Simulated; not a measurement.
# CdGa31As32: results and run times by method

The system is a supercell of composition CdGa31As32 with a charge of +1 per cell. A run at the HSE06 level (64 atoms, 1×1×1 shifted k mesh) finished in 65 s, on one NVIDIA GB200 GPU and 8 threads of an Arm Neoverse V2. Every run below took under five minutes.

Cell: 64 atoms, edges of 11.320 Å, angles of 90°, 22.67 Å³ per atom. Single points with forces, populations and analysis of states, computed with an electronic-structure code. Settings: a 1×1×1 shifted k mesh; no spin polarisation; symmetry off. Each one ran with one NVIDIA GB200 GPU and 8 threads of an Arm Neoverse V2.
- r²SCAN (plane waves to 500 eV with PAW): 5.9 s; gap 0.02 eV, largest force 0.127 eV/Å
- HSE06 (plane waves to 420 eV with PAW): 65 s; largest force 0.231 eV/Å

No ratio is drawn from the two times, since the runs differ in settings. At one k point in this cell, the results of HSE06 may be off.

The HSE06 run was launched with `dft run in.yaml --threads 8 --pin off --max-ram 118750MiB --runs-dir r --events-out ev --progress --plain --backend cuda --devices 0, --max-vram 170GiB`.

Each time is the wall time of a single run on a shared host, where other jobs can slow it. Other jobs may have used the GPU too. The times of the program are those of a development build of December 2026. Gaps lie between the cell's highest filled and lowest empty level on the k mesh. The results hold for the settings shown, and need not be converged.
